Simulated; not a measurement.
# What LDA and r²SCAN cost for Ni7Si8

The system is a supercell of composition Ni7Si8. A run at the r²SCAN level (15 atoms, 4×4×4 k mesh) took 77 s, on 4 threads of an Intel Xeon Platinum 8259CL (Cascade Lake).

Cell: 15 atoms, edges of 6.549, 7.599 and 6.160 Å, angles of 55.7°, 73.4° and 51°, 13.03 Å³ per atom. Single points with forces, computed with an electronic-structure code. Settings: a 4×4×4 k mesh; no spin polarisation. Each run used 4 threads of an Intel Xeon Platinum 8259CL (Cascade Lake).
- LDA (plane waves to 420 eV with PAW (an earlier set)): 22 s; no gap, largest force 0.196 eV/Å
- PBEsol (plane waves to 420 eV with PAW (an earlier set)): 24 s; no gap, largest force 0.102 eV/Å
- r²SCAN (plane waves to 500 eV with PAW (an earlier set)): 77 s; no gap, largest force 0.210 eV/Å

No ratio to LDA is drawn for r²SCAN, since the runs differ in settings.

The r²SCAN run was launched with `dft run input.yaml --threads 4 --pin off --max-ram 9420MiB --backend cpu --events-out ev --progress --plain --runs-dir out`.

Each time is the wall time of a single run on a shared host, where other jobs can slow it. The times of the program are those of a development build of December 2026. Results belong to these settings; their convergence is not shown here.
